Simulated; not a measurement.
# What PBE and CCSD(T) cost for C3H12O4SiTi

C3H12O4SiTi has 21 atoms, and is taken here as neutral and with spin multiplicity 1. A run at the CCSD(T)/def2-TZVPP level finished in 71 s, on one NVIDIA H100 GPU and 4 threads of an AMD EPYC 7R13 (Zen 3). Every run below took under five minutes.

Neighbour distances include: Ti–O 1.77 to 1.80 Å, Si–O 1.65 Å, C–O 1.38 Å, Si–H 1.50 Å. Single points, run with an electronic-structure code. Settings: def2-TZVPP. Each run used one NVIDIA H100 GPU and 4 threads of an AMD EPYC 7R13 (Zen 3).

| Method | Energy (hartree) | Dipole (D) | Wall time | Notes |
| --- | --- | --- | --- | --- |
| PBE-D4 | −1560.99055 | 2.52 | 3.8 s | also forces |
| r²SCAN-D4 | −1561.56153 | 2.53 | 4.6 s | also forces |
| B3LYP-D4 | −1561.90538 | 2.46 | 5.4 s | also forces |
| PBE0-D4 | −1561.03358 | 2.43 | 5.8 s | also forces |
| ωB97M-V | −1561.56601 | 2.45 | 11 s | also forces |
| B2PLYP | −1561.23643 | – | 6.8 s |  |
| MP2 | −1559.83181 | – | 3.0 s |  |
| CCSD(T) | −1559.97719 | – | 71 s |  |

No ratio to PBE-D4 is drawn for the higher levels, because of different settings or a GPU on a shared host.

Times are wall-clock times, each measured once on a host shared with other jobs, which makes it rough. Other jobs may have used the GPU too. The program was a development build of December 2026, and later builds may differ in speed. Unless noted, its times include a search for a lower state from other starts. Results belong to these settings; their convergence is not shown here.
